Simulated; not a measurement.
How long does B2PLYP take for C4H10S2?

C4H10S2 (SMILES SCCCCS) has 16 atoms, and is taken here as neutral and with spin multiplicity 1. A run at the B2PLYP/def2-TZVPP level (348 basis functions) took 16 s, on one NVIDIA H100 GPU and 2 threads of an AMD EPYC 7R13 (Zen 3). Every run below took under a minute.

Neighbour distances: C–S 1.81 Å, C–C 1.52 Å, S–H 1.34 Å, C–H 1.09 to 1.10 Å. Single points, run with an electronic-structure code. Settings: def2-TZVPP (348 functions). Each run used one NVIDIA H100 GPU and 2 threads of an AMD EPYC 7R13 (Zen 3).

Method        Energy (hartree)  HOMO–LUMO gap (eV)  Dipole (D)  Wall time  Notes
LDA           −950.66591        4.75                –           11 s
BLYP-D4       −954.83528        4.75                –           16 s
B97M-V        −954.71590        5.37                –           16 s
r²SCAN-D4     −954.76094        5.47                2.30        15 s       also forces
CAM-B3LYP-D4  −954.85007        9.28                –           20 s
HSE06-D4      −954.42646        6.20                –           16 s
PBE0-D4       −954.45234        6.98                –           23 s
B2PLYP        −954.50260        –                   –           16 s       14 frozen orbitals

No ratio to LDA is drawn for the higher levels, because of different settings or a GPU on a shared host. A busy host probably lengthened these runs.

Neighbour distances: C–S 1.81 Å, C–C 1.52 Å, S–H 1.34 Å, C–H 1.09 to 1.10 Å. Single points, run with an electronic-structure code.

Method   Basis                       Energy (hartree)  Correlation energy (hartree)  HOMO–LUMO gap (eV)  Wall time  Hardware                                               Notes
SVWN5    def2-mTZVP (150 functions)  −950.64196        –                             4.77                2.5 s      1 thread, Intel Xeon Platinum 8488C (Sapphire Rapids)
HF       STO-3G (48 functions)       −941.80182        –                             19.07               0.89 s     1 thread, Intel Xeon 6975P-C (Granite Rapids)
MP2      STO-3G (48 functions)       −942.05944        −0.25765                      –                   0.56 s     1 thread, Intel Xeon Platinum 8488C (Sapphire Rapids)  14 frozen orbitals
CCSD(T)  STO-3G (48 functions)       −942.14555        −0.34377                      –                   0.91 s     1 thread, Intel Xeon Platinum 8488C (Sapphire Rapids)  14 frozen orbitals
CCSDT    STO-3G (48 functions)       −942.14606        −0.34424                      –                   11 s       1 thread, Intel Xeon Platinum 8488C (Sapphire Rapids)  14 frozen orbitals

No ratio to SVWN5/def2-mTZVP is drawn for MP2/STO-3G, CCSD(T)/STO-3G or CCSDT/STO-3G, since the runs differ in settings. MP2/STO-3G gives 75 % of the correlation energy of CCSD(T)/STO-3G.

The B2PLYP/def2-TZVPP run was launched with:
    dft run in.yaml --threads 2 --pin off --events-out ev --progress --plain --max-ram 32768MiB --backend cuda --devices 0, --max-vram 18GiB

Times are wall-clock times, each measured once on a shared host, where other jobs can slow it. Other jobs may have used the GPU too. The program was a development build of December 2026, and later builds may differ in speed. Unless noted, its times include a search for a lower state from other starts. The results hold for the settings shown, and need not be converged.
